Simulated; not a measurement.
# What BLYP and CCSD(T) cost for CH4F2Sn

CH4F2Sn (SMILES F[CH2][SnH2][F]) has 8 atoms, and is taken here as neutral and with spin multiplicity 1. A run at the CCSD(T)/def2-TZVPP level (199 basis functions) needed 48 s, on 2 threads of an AMD EPYC 9B45 (Zen 5). Every run below took under a minute.

Neighbour distances include: Sn–F 1.93 Å, Sn–C 2.16 Å, C–F 1.39 Å, Sn–H 1.70 Å. Single points, computed with an electronic-structure code. Settings: core potential. Each one ran with 2 threads of an AMD EPYC 9B45 (Zen 5).

| Method | Basis | Energy (hartree) | Correlation energy (hartree) | HOMO–LUMO gap (eV) | Dipole (D) | Wall time | Notes |
| --- | --- | --- | --- | --- | --- | --- | --- |
| BLYP-D4 | def2-TZVPP (199 functions) | −454.52096 | – | 5.33 | – | 1.0 s |  |
| revPBE-D4 | def2-TZVPP (199 functions) | −454.58005 | – | 5.42 | – | 0.85 s |  |
| B97M-V | def2-TZVPP (199 functions) | −454.53312 | – | 5.90 | – | 3.7 s |  |
| r²SCAN-D4 | def2-TZVPP (199 functions) | −454.57565 | – | 6.01 | 1.26 | 1.9 s | also forces |
| HSE06-D4 | def2-TZVPP (199 functions) | −454.35647 | – | 6.81 | – | 1.4 s |  |
| PBE0-D4 | def2-TZVPP (199 functions) | −454.36908 | – | 7.57 | – | 1.2 s |  |
| r²SCAN0-D4 | def2-TZVPP (199 functions) | −454.51475 | – | 8.00 | – | 1.9 s |  |
| PBE-QIDH | def2-TZVPP (199 functions) | −454.13987 | – | – | – | 2.4 s | 7 frozen orbitals |
| MP2 | def2-QZVPP (373 functions) | −453.81528 | −1.27551 | – | – | 7.0 s | 7 frozen orbitals |
| RPA@PBE | def2-TZVPP (199 functions) | −453.98480 | −1.52132 | – | – | 2.4 s | 7 frozen orbitals |
| CCSD(T) | def2-TZVPP (199 functions) | −453.57375 | −1.04773 | – | – | 48 s | 7 frozen orbitals |

With matching settings and hardware, PBE-QIDH/def2-TZVPP took about 2.4 times as long as BLYP-D4/def2-TZVPP, RPA@PBE/def2-TZVPP about 2.4 times and CCSD(T)/def2-TZVPP about 48 times. No ratio to BLYP-D4/def2-TZVPP is drawn for r²SCAN-D4/def2-TZVPP or MP2/def2-QZVPP, since the runs differ in settings.

The CCSD(T)/def2-TZVPP run was launched with `dft run in.yaml --threads 2 --pin off --events-out ev --progress --plain --max-ram 4352MiB`.

Each time is the wall time of a single run on a host shared with other jobs, which makes it rough. The times of the program are those of a development build of December 2026. Unless noted, its times include a search for a lower state from other starts. Results belong to these settings; their convergence is not shown here.
